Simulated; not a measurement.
Timings for CH8BNOSi: PBE and B3LYP

CH8BNOSi has 13 atoms, and is taken here as neutral and with spin multiplicity 1. A geometry optimisation at the B3LYP-D4/STO-3G level (37 basis functions) needed 82 s, on 1 thread of an Intel Xeon Platinum 8375C (Ice Lake). Every run below took under five minutes.

Neighbour distances at the start include: Si–O 1.75 Å, Si–N 1.73 Å, B–O 1.45 Å, B–C 1.55 Å. Geometry optimisations, computed with an electronic-structure code.

Method    Basis                     Energy (hartree)  Dipole (D)  Wall time  Hardware                                        Notes
PBE       def2-SVP (114 functions)  −486.70341        1.53        43 s       2 threads, Arm Neoverse V2
B3LYP-D4  STO-3G (37 functions)     −481.44608        1.09        82 s       1 thread, Intel Xeon Platinum 8375C (Ice Lake)  unrestricted

No cost ratio is given, since the runs differ in hardware and settings.

The B3LYP-D4/STO-3G run was launched with:
    dft run input.yaml --threads 1 --pin off --max-ram 2048MiB --backend cpu --events-out ev --progress --plain --runs-dir out

Times are wall-clock times, each measured once on a shared host, where other jobs can slow it. The times of the program are those of a development build of December 2026. Unless noted, its times include a search for a lower state from other starts. The results hold for the settings shown, and need not be converged.
